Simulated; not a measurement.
# The cost of calculations on C3H5Cl3HfTe

C3H5Cl3HfTe has 13 atoms, and is taken here as neutral and with spin multiplicity 1. A run at the CCSD(T)/def2-TZVPP level (395 basis functions) took 34 s, on one NVIDIA H100 GPU and 2 threads of an AMD EPYC 7R13 (Zen 3). Every run below took under a minute.

Neighbour distances include: Hf–Te 2.81 Å, Hf–Cl 2.32 to 2.35 Å, Hf–C 2.83 to 2.92 Å, C–Te 2.18 Å. Single points, computed with an electronic-structure code. Settings: core potential. Each run used one NVIDIA H100 GPU and 2 threads of an AMD EPYC 7R13 (Zen 3).

| Method | Basis | Energy (hartree) | Correlation energy (hartree) | HOMO–LUMO gap (eV) | Dipole (D) | Wall time | Notes |
| --- | --- | --- | --- | --- | --- | --- | --- |
| LDA | def2-TZVPP (395 functions) | −1808.29001 | – | 2.63 | – | 3.5 s |  |
| revPBE-D4 | def2-TZVPP (395 functions) | −1814.18110 | – | 2.73 | – | 2.8 s |  |
| B97M-V | def2-TZVPP (395 functions) | −1813.99006 | – | 3.12 | – | 6.5 s |  |
| r²SCAN-D4 | def2-TZVPP (395 functions) | −1814.31559 | – | 3.08 | 3.89 | 4.3 s | also forces |
| HSE06-D4 | def2-TZVPP (395 functions) | −1813.72128 | – | 3.69 | – | 3.4 s |  |
| PBE0-D4 | def2-TZVPP (395 functions) | −1813.75479 | – | 4.45 | – | 4.2 s |  |
| ωB97X-V | def2-TZVPP (395 functions) | −1814.05846 | – | 8.58 | – | 8.5 s |  |
| B2PLYP | def2-TZVPP (395 functions) | −1813.56272 | – | – | – | 6.0 s | 22 frozen orbitals |
| MP2 | def2-QZVPP (694 functions) | −1812.06123 | −2.15698 | – | – | 8.1 s | 22 frozen orbitals |
| RPA@PBE | def2-TZVPP (395 functions) | −1812.55343 | −2.80373 | – | – | 7.5 s | 22 frozen orbitals |
| CCSD(T) | def2-TZVPP (395 functions) | −1811.82759 | −1.96828 | – | – | 34 s | 22 frozen orbitals |

No ratio to LDA/def2-TZVPP is drawn for the higher levels, because of different settings or a GPU on a shared host.

The CCSD(T)/def2-TZVPP run was launched with `dft run in.yaml --threads 2 --pin off --events-out ev --progress --plain --max-ram 20480MiB --backend cuda --devices 0, --max-vram 18GiB`.

Times are wall-clock times, each measured once on a shared host, where other jobs can slow it. Other jobs may have used the GPU too. The times of the program are those of a development build of December 2026. Unless noted, its times include a search for a lower state from other starts. Results belong to these settings; their convergence is not shown here.
